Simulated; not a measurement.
# What PBE and PBE0 cost for W3P3

W3P3 has 6 atoms, and is taken here with a charge of −1 and with spin multiplicity 1. A run at the PBE0-D4/def2-TZVPD level (258 basis functions) finished in 9.5 s, on 4 threads of an Arm Neoverse V2. Every run below took under a minute.

Neighbour distances: W–W 2.39 to 2.47 Å, W–P 2.34 to 2.47 Å. Single points, run with an electronic-structure code. Settings: def2-TZVPD (258 functions); no search from other starts; core potential. Each run used 4 threads of an Arm Neoverse V2.

| Method | Energy (hartree) | HOMO–LUMO gap (eV) | Wall time | Notes |
| --- | --- | --- | --- | --- |
| PBE-D4 | −1225.22658 | 0.39 | 5.5 s | started from an earlier run |
| r²SCAN-D4 | −1225.55239 | 0.58 | 13 s | started from an earlier run |
| PBE0-D4 | −1225.10179 | 1.67 | 9.5 s |  |

No ratio to PBE-D4 is drawn for r²SCAN-D4 or PBE0-D4, because of different settings or a start from an earlier run. The highest filled level lies above zero in at least one run, where the extra charge is then held only by the finite basis.

The PBE0-D4 run was launched with `dft run in.yaml --threads 4 --pin off --events-out ev --progress --plain --max-ram 4787MiB`.

Each time is the wall time of a single run on a host shared with other jobs, which makes it rough. The times of the program are those of a development build of December 2026. The results hold for the settings shown, and need not be converged.
